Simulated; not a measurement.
# B2H2O2Cl2F2 at 2 levels of theory: results, times and hardware

B2H2O2Cl2F2 (SMILES Cl.OB(Cl)OB(F)F) has 10 atoms, and is taken here as neutral and with spin multiplicity 1. A run at the r²SCAN-D4/def2-SVP level (130 basis functions) needed 5.1 s, on 2 threads of an Intel Xeon at 2.5 GHz (Skylake/Cascade Lake). Every run below took under ten seconds.

Neighbour distances include: B–Cl 1.74 Å, B–F 1.32 Å, B–O 1.32 to 1.35 Å, Cl–H 1.29 Å. No bond of normal length joins B2HO2ClF2 and HCl, which come within 1.98 Å. Single points, run with an electronic-structure code. Each run used 2 threads of an Intel Xeon at 2.5 GHz (Skylake/Cascade Lake).
- r²SCAN-D4 (def2-SVP, 130 functions; no search from other starts): 5.1 s; energy −1320.93568 hartree, HOMO–LUMO gap 8.29 eV
- HF (STO-3G, 50 functions): 1.1 s; energy −1303.15083 hartree

No cost ratio is given, since the runs differ in settings.

The r²SCAN-D4/def2-SVP run was launched with `dft run input.yaml --threads 2 --pin off --max-ram 6090MiB --events-out events.jsonl --progress --plain --runs-dir runs`.

Each time is the wall time of a single run on a host shared with other jobs, which makes it rough. The program was a development build of December 2026, and later builds may differ in speed. Unless noted, its times include a search for a lower state from other starts. The results hold for the settings shown, and need not be converged.
